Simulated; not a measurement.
# What HF and r²SCAN cost for C2H4FSi

C2H4FSi has 8 atoms, and is taken here with a charge of +1 and with spin multiplicity 1. A run at the r²SCAN-D4/def2-SVP level (80 basis functions) needed 4.2 s, on 1 thread of an AMD EPYC (Zen 3). Every run below took under ten seconds.

Neighbour distances include: Si–C 1.82 Å, C–C 1.21 Å, Si–H 1.45 Å, F–H 0.94 Å. No bond of normal length joins C2H3Si and HF, which come within 2.34 Å. Single points, computed with an electronic-structure code. Each one ran with 1 thread of an AMD EPYC (Zen 3).

| Method | Basis | Energy (hartree) | HOMO–LUMO gap (eV) | Wall time | Notes |
| --- | --- | --- | --- | --- | --- |
| r²SCAN-D4 | def2-SVP (80 functions) | −467.22295 | 3.87 | 4.2 s | no search from other starts |
| HF | STO-3G (28 functions) | −460.45023 | – | 0.59 s |  |

No cost ratio is given, since the runs differ in settings.

The r²SCAN-D4/def2-SVP run was launched with `dft run input.yaml --threads 1 --pin off --max-ram 2610MiB --events-out events.jsonl --progress --plain --runs-dir runs`.

Times are wall-clock times, each measured once on a shared host, where other jobs can slow it. The times of the program are those of a development build of December 2026. Unless noted, its times include a search for a lower state from other starts. The results hold for the settings shown, and need not be converged.
